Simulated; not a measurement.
The cost of calculations on CH6AlNSi

CH6AlNSi has 10 atoms, and is taken here as neutral and with spin multiplicity 1. A run at the CCSD(T)/def2-TZVPP level (230 basis functions) needed 74 s, on 2 threads of an Arm Neoverse V2.

Neighbour distances include: Al–Si 2.35 Å, Si–N 1.80 Å, Al–N 2.07 Å, Al–C 1.96 Å. Single points, run with an electronic-structure code. Hardware for each run: 2 threads of an Arm Neoverse V2.

Method        Basis                       Energy (hartree)  Correlation energy (hartree)  HOMO–LUMO gap (eV)  Dipole (D)  Wall time  Notes
LDA           def2-TZVPP (230 functions)  −625.36726        –                             3.92                –           1.4 s
revPBE-D4     def2-TZVPP (230 functions)  −628.29873        –                             4.04                –           2.4 s
B97M-V        def2-TZVPP (230 functions)  −628.27933        –                             4.37                –           11 s
r²SCAN-D4     def2-TZVPP (230 functions)  −628.30941        –                             4.46                1.15        6.0 s      also forces
CAM-B3LYP-D4  def2-TZVPP (230 functions)  −628.38332        –                             7.98                –           3.9 s
HSE06-D4      def2-TZVPP (230 functions)  −628.05543        –                             5.04                –           3.7 s
PBE0-D4       def2-TZVPP (230 functions)  −628.07398        –                             5.80                –           3.6 s
PBE-QIDH      def2-TZVPP (230 functions)  −627.87781        –                             –                   –           6.5 s      12 frozen orbitals
MP2           def2-QZVPP (434 functions)  −627.32707        −0.62585                      –                   –           23 s       12 frozen orbitals
RPA@PBE       def2-TZVPP (230 functions)  −627.64744        −1.01893                      –                   –           6.0 s      12 frozen orbitals
CCSD(T)       def2-TZVPP (230 functions)  −627.33510        −0.65429                      –                   –           74 s       12 frozen orbitals

With matching settings and hardware, PBE-QIDH/def2-TZVPP took about 4.5 times as long as LDA/def2-TZVPP, RPA@PBE/def2-TZVPP about 4.1 times and CCSD(T)/def2-TZVPP about 51 times. No ratio to LDA/def2-TZVPP is drawn for r²SCAN-D4/def2-TZVPP or MP2/def2-QZVPP, since the runs differ in settings.

The CCSD(T)/def2-TZVPP run was launched with:
    dft run in.yaml --threads 2 --pin off --events-out ev --progress --plain --max-ram 4352MiB

Each time is the wall time of a single run on a host shared with other jobs, which makes it rough. The times of the program are those of a development build of December 2026. Unless noted, its times include a search for a lower state from other starts. Results belong to these settings; their convergence is not shown here.
